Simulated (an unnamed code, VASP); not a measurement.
Timings for CaSiO3: PBE and r²SCAN

The system is a crystal of composition CaSiO3. A run at the r²SCAN level (10 atoms, 6×6×6 k mesh) finished in 6.8 min in VASP, with 1 MPI rank on an AMD EPYC (Zen 5).

Starting cell: 10 atoms, space group I4cm, edges of 5.360 Å, angles of 120°, 120° and 90°, 10.89 Å³ per atom. Relaxation of cell and atoms, run with the unnamed code. Settings: plane waves to 420 eV with PAW; a 4×4×4 k mesh; no spin polarisation; PBE. Result: relaxed volume 9.38 Å³/atom, gap 3.74 eV.

Another cell: 10 atoms, space group I4/mcm, edges of 4.466 Å, angles of 120.6°, 120.6° and 89°, 6.24 Å³ per atom. Single point with forces and stress, computed with VASP 6.6.1. Settings: plane waves to 660 eV with PAW (Ca_sv, O, Si); a 6×6×6 k mesh; no spin polarisation. r²SCAN took 6.8 min with 1 MPI rank on an AMD EPYC (Zen 5). Result: gap 5.85 eV, pressure 203.7 GPa, largest force 0.069 eV/Å.

The time of r²SCAN includes a first step with PBE, which took 1.7 min.

Each step of the r²SCAN run was launched with:
    mpirun -np 1 vasp_std > vasp.out

Times are wall-clock times, each measured once on a shared host, where other jobs can slow it. The unnamed code was a development build of December 2026. Gaps are read on the k mesh, which can miss the band edges. The results hold for the settings shown, and need not be converged.
